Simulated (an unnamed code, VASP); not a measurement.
# The cost of calculations on SnTe

The system is a crystal of composition SnTe. A run at the G₀W₀@PBE level (4 atoms, 6×6×2 k mesh) finished in 4.8 min in the unnamed code, on 2 threads of an Arm Neoverse V1.

Cell: 4 atoms, space group P6_3/mmc, edges of 5.388, 5.388 and 6.424 Å, angles of 90°, 90° and 120°, 40.37 Å³ per atom. Single points, run with the unnamed code. Settings: no spin polarisation.

| Method | Basis | k mesh | Gap (eV) | Pressure (GPa) | Wall time | Hardware | Notes |
| --- | --- | --- | --- | --- | --- | --- | --- |
| PBE | PAW, 420 eV | 6×6×4 | 0.45 | 0.6 | 5.3 s | 4 threads, Arm Neoverse N1 | also forces, stress and fields on a grid |
| r²SCAN | PAW, 500 eV | 6×6×4 | 0.51 | 0.0 | 16 s | 2 threads, Arm Neoverse N1 | also forces, stress and bands on a path |
| HSE06 | PAW, 420 eV | 6×6×2 | 0.75 | 0.3 | 75 s | 4 threads, Arm Neoverse N1 | also forces and stress |
| G₀W₀@PBE | PAW, 420 eV | 6×6×2 | 0.48 | – | 4.8 min | 2 threads, Arm Neoverse V1 | 262 empty bands; screening to 80 eV; contour deformation |

No ratio to PBE is drawn for r²SCAN, HSE06 or G₀W₀@PBE, since the runs differ in hardware or settings. The 0.48 eV of G₀W₀@PBE is a quasiparticle gap; its starting point has 0.42 eV.

The cell is the same as above. Single points with forces and stress, run with VASP 6.6.1. Settings: plane waves to 520 eV with PAW (Sn_d, Te); no spin polarisation.

| Method | k mesh | Gap (eV) | Pressure (GPa) | Notes |
| --- | --- | --- | --- | --- |
| PBE | 6×6×4 | 0.44 | 0.6 | also fields on a grid |
| r²SCAN | 6×6×4 | 0.51 | 0.0 | also fields on a grid |
| HSE06 | 6×6×2 | 0.73 | 0.2 |  |

From PBE to r²SCAN the gap goes from 0.44 to 0.51 eV.

Starting cell: 4 atoms, space group P6_3/mmc, edges of 4.430, 4.430 and 7.881 Å, angles of 90°, 90° and 120°, 33.48 Å³ per atom. Relaxation of cell and atoms, run with the unnamed code. Settings: plane waves to 500 eV with PAW; a 6×6×4 k mesh; no spin polarisation. r²SCAN took 44 s on 2 threads of an Arm Neoverse N1. Result: relaxed volume 32.90 Å³/atom, no gap.

The G₀W₀@PBE run was launched with `dft run input.yaml --threads 2 --pin off --max-ram 3686MiB --backend cpu --events-out ev --progress --plain --runs-dir out`.

Each time is the wall time of a single run on a host shared with other jobs, which makes it rough. The unnamed code was a development build of December 2026, and later builds may differ in speed. Gaps are read on the k mesh, which can miss the band edges. Results belong to these settings; their convergence is not shown here.
